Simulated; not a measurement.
# Timings for CH3Al2O: PBE, CCSD(T) and more

CH3Al2O has 7 atoms, and is taken here with a charge of −1 and with spin multiplicity 1. A run at the CCSD(T)/def2-TZVPPD level (224 basis functions) took 79 s, on 2 threads of an Arm Neoverse V2. Every run below took under five minutes.

Neighbour distances: Al–O 1.62 Å, Al–C 1.85 Å, Al–H 1.62 Å, C–H 1.09 Å. Single points, computed with an electronic-structure code. Settings: def2-TZVPPD (224 functions). Each run used 2 threads of an Arm Neoverse V2.

| Method | Energy (hartree) | Correlation energy (hartree) | HOMO–LUMO gap (eV) | Wall time | Notes |
| --- | --- | --- | --- | --- | --- |
| PBE-D4 | −599.69797 | – | – | 3.2 s |  |
| r²SCAN-D4 | −599.98215 | – | – | 6.5 s |  |
| B3LYP-D4 | −600.15664 | – | – | 4.2 s |  |
| PBE0-D4 | −599.73443 | – | 4.36 | 4.2 s |  |
| ωB97M-V | −600.02118 | – | – | 14 s |  |
| CCSD(T) | −599.00913 | −0.63544 | – | 79 s | 12 frozen orbitals |

At the same numerical settings on the same kind of machine, r²SCAN-D4 took about 2.0 times as long as PBE-D4, ωB97M-V about 4.2 times and CCSD(T) about 25 times.

The CCSD(T) run was launched with `dft run in.yaml --threads 2 --pin off --events-out ev --progress --plain --max-ram 4352MiB`.

Each time is the wall time of a single run on a shared host, where other jobs can slow it. The program was a development build of December 2026, and later builds may differ in speed. Unless noted, its times include a search for a lower state from other starts. The results hold for the settings shown, and need not be converged.
